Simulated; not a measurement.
# Ba3Ir2InO9: results and run times by method

The system is a periodic cell of composition Ba3Ir2InO9. A run at the r²SCAN level (30 atoms, 7×7×3 k mesh) finished in 89 s, on 8 threads of an Arm Neoverse V2. Every run below took under five minutes.

Cell: 30 atoms, space group P6_3/mmc, edges of 5.903, 5.903 and 14.798 Å, angles of 90°, 90° and 120°, 14.89 Å³ per atom. Single points with forces, stress, populations and field gradients, run with an electronic-structure code. Settings: a 7×7×3 k mesh; spin-polarised. Hardware for each run: 8 threads of an Arm Neoverse V2.
- LDA+U (plane waves to 420 eV with PAW (an earlier set); U = 2 eV on Ir; also fields on a grid): 55 s; gap 0.06 eV, pressure −10.2 GPa, largest force 0.312 eV/Å, net moment 5.78 μB
- r²SCAN (plane waves to 500 eV with PAW (an earlier set)): 89 s; gap 0.19 eV, pressure −4.4 GPa, largest force 0.117 eV/Å, net moment 5.99 μB

No cost ratio is given, since the runs differ in settings.

The r²SCAN run was launched with `dft run input.yaml --threads 8 --pin off --max-ram 20480MiB --backend cpu --events-out ev --progress --plain --runs-dir out`.

Each time is the wall time of a single run on a shared host, where other jobs can slow it. The times of the program are those of a development build of December 2026. With spin, its times can include a search for a lower state. Gaps are read on the k mesh, which can miss the band edges. Some runs may not have reached the lowest state. The results hold for the settings shown, and need not be converged.
